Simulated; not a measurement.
# Sc2CCl2 at 2 levels of theory: results, times and hardware

The system is a crystal of composition Sc2CCl2. A relaxation of cell and atoms at the r²SCAN+rVV10 level (5 atoms, 8×8×8 k mesh) took 49 s, on 2 threads of an AMD EPYC 9R45 (Zen 5).

Starting cell: 5 atoms, space group I4/mmm, edges of 6.737 Å, angles of 147.5°, 147.5° and 46.7°, 17.61 Å³ per atom. Relaxation of cell and atoms, computed with an electronic-structure code. Further output: fields on a grid. Settings: plane waves to 500 eV with PAW; an 8×8×8 k mesh; no spin polarisation. r²SCAN+rVV10 took 49 s on 2 threads of an AMD EPYC 9R45 (Zen 5). Result: relaxed volume 18.09 Å³/atom, no gap.

Starting cell: 10 atoms, space group P1, edges of 9.561, 9.565 and 19.129 Å, angles of 162°, 161.9° and 25.5°, 16.73 Å³ per atom. Relaxation of cell and atoms, computed with an electronic-structure code. Settings: plane waves to 420 eV with PAW; a 6×6×6 k mesh; no spin polarisation. PBEsol took 7.6 min on 2 threads of an AMD EPYC 9R45 (Zen 5). Result: relaxed volume 18.63 Å³/atom, gap 0.75 eV.

The r²SCAN+rVV10 run was launched with `dft run input.yaml --threads 2 --pin off --max-ram 2211MiB --backend cpu --events-out ev --progress --plain --runs-dir out`.

Each time is the wall time of a single run on a shared host, where other jobs can slow it. The program was a development build of December 2026, and later builds may differ in speed. Gaps are read on the k mesh, which can miss the band edges. The results hold for the settings shown, and need not be converged.
